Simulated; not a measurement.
# What PBE and PBE0 cost for TaH3OF4

TaH3OF4 has 9 atoms, and is taken here as neutral and with spin multiplicity 1. A geometry optimisation at the PBE0-D4/def2-SVP level (117 basis functions) took 34 s, on 2 threads of an Intel Xeon Platinum 8559C (Emerald Rapids). Every run below took under a minute.

Neighbour distances at the start: Ta–F 1.85 to 1.89 Å, Ta–O 1.96 Å, O–H 0.97 Å, H–H 0.72 Å. No bond of normal length joins TaHOF4 and H2, which come within 2.22 Å. Geometry optimisation, computed with an electronic-structure code. Settings: def2-SVP (117 functions); core potential. PBE0-D4 took 34 s on 2 threads of an Intel Xeon Platinum 8559C (Emerald Rapids). Result: energy −532.87433 hartree, dipole 2.92 D.

Neighbour distances at the start: Ta–F 1.87 to 1.91 Å, Ta–O 1.97 Å, O–H 0.98 Å, H–H 0.72 Å. No bond of normal length joins TaHOF4 and H2, which come within 2.22 Å. Geometry optimisation, run with an electronic-structure code. Settings: def2-SVP (117 functions); core potential. PBE-D4 took 21 s on 2 threads of an Arm Neoverse V2. Result: energy −532.94078 hartree, dipole 2.39 D.

The PBE0-D4 run was launched with `dft run input.yaml --threads 2 --pin off --max-ram 3072MiB --backend cpu --events-out ev --progress --plain --runs-dir out`.

Times are wall-clock times, each measured once on a host shared with other jobs, which makes it rough. The program was a development build of December 2026, and later builds may differ in speed. Unless noted, its times include a search for a lower state from other starts. Results belong to these settings; their convergence is not shown here.
